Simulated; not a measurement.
# What PBE and PBE0 cost for C2H7As

C2H7As has 10 atoms, and is taken here with a charge of +1 and with spin multiplicity 2. A run at the PBE0-D4/def2-TZVP level (152 basis functions) needed 0.95 s, on 4 threads of an AMD EPYC 9R45 (Zen 5), building on an earlier run. Every run below took under ten seconds.

Neighbour distances: C–As 1.98 Å, C–C 1.52 Å, As–H 1.53 Å, C–H 1.10 Å. Single points, computed with an electronic-structure code. Settings: def2-TZVP (152 functions); unrestricted; no search from other starts; started from an earlier run. Each run used 4 threads of an AMD EPYC 9R45 (Zen 5).

| Method | Energy (hartree) | Wall time |
| --- | --- | --- |
| PBE-D4 | −2315.52401 | 0.75 s |
| r²SCAN-D4 | −2315.91225 | 1.4 s |
| PBE0-D4 | −2315.60345 | 0.95 s |

No ratio to PBE-D4 is drawn for r²SCAN-D4 or PBE0-D4, because of a start from an earlier run.

The PBE0-D4 run was launched with `dft run in.yaml --threads 4 --pin off --events-out ev --progress --plain --max-ram 3916MiB`.

Times are wall-clock times, each measured once on a host shared with other jobs, which makes it rough. The times of the program are those of a development build of December 2026. The results hold for the settings shown, and need not be converged.
